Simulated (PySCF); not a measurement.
# C3H9GaN2: results and run times by method

C3H9GaN2 (SMILES CC#[N+][GaH2-][CH2]N) has 15 atoms, and is taken here as neutral and with spin multiplicity 1. An NMR calculation at the PBE0/pcSseg-1 level (171 basis functions) took 22 s in PySCF, on 1 thread of an Arm Neoverse V2. Every run below took under five minutes.

Neighbour distances include: Ga–N 2.14 Å, Ga–C 2.01 Å, C–N 1.15 to 1.46 Å, C–C 1.44 Å. NMR calculations, computed with PySCF 2.14.0 (with in-house routines). Settings: density fitting. Hardware for each run: 1 thread of an Arm Neoverse V2.
- PBE0 (pcSseg-1, 171 functions; continuum solvent, water): 22 s; mean C shielding 125.2 ppm, mean H shielding 28.74 ppm, HOMO–LUMO gap 6.30 eV
- ωB97X-D (pcSseg-2, 369 functions): 2.0 min; mean C shielding 126.1 ppm, mean H shielding 28.92 ppm, HOMO–LUMO gap 9.71 eV

No cost ratio is given, since the runs differ in settings.

Each time is the wall time of a single run on a shared host, where other jobs can slow it. Results belong to these settings; their convergence is not shown here.
